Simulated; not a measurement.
# How long does CCSD(T) take for C5H9NO?

C5H9NO (SMILES C=C(C)CC(=N)O) has 16 atoms, and is taken here as neutral and with spin multiplicity 1. A run at the CCSD(T)/def2-SVP level (143 basis functions) took 79 s, on 2 threads of an Intel Xeon at 2.5 GHz (Skylake/Cascade Lake).

Neighbour distances include: C–O 1.35 Å, C–N 1.27 Å, C–C 1.34 to 1.52 Å, O–H 0.97 Å. Single points, run with an electronic-structure code. Each run used 2 threads of an Intel Xeon at 2.5 GHz (Skylake/Cascade Lake).
- MP2 (def2-TZVPP, 343 functions; 7 frozen orbitals): 33 s; energy −325.27328 hartree, correlation energy −1.27026 hartree
- CCSD(T) (def2-SVP, 143 functions; 7 frozen orbitals): 79 s; energy −324.76286 hartree, correlation energy −1.13060 hartree

No ratio is drawn from the two times, since the runs differ in settings.

Another geometry was used too. Neighbour distances include: C–O 1.34 Å, C–N 1.26 Å, C–C 1.32 to 1.51 Å, O–H 0.97 Å. Single point, run with an electronic-structure code. Settings: def2-SVP (143 functions); no search from other starts. r²SCAN-D4 took 5.1 s on 2 threads of an Intel Xeon at 2.5 GHz (Skylake/Cascade Lake). Result: energy −325.47436 hartree, HOMO–LUMO gap 5.36 eV.

The CCSD(T)/def2-SVP run was launched with `dft run input.yaml --threads 2 --pin off --max-ram 5220MiB --events-out events.jsonl --progress --plain --runs-dir runs`.

Times are wall-clock times, each measured once on a shared host, where other jobs can slow it. The times of the program are those of a development build of December 2026. Unless noted, its times include a search for a lower state from other starts. The results hold for the settings shown, and need not be converged.
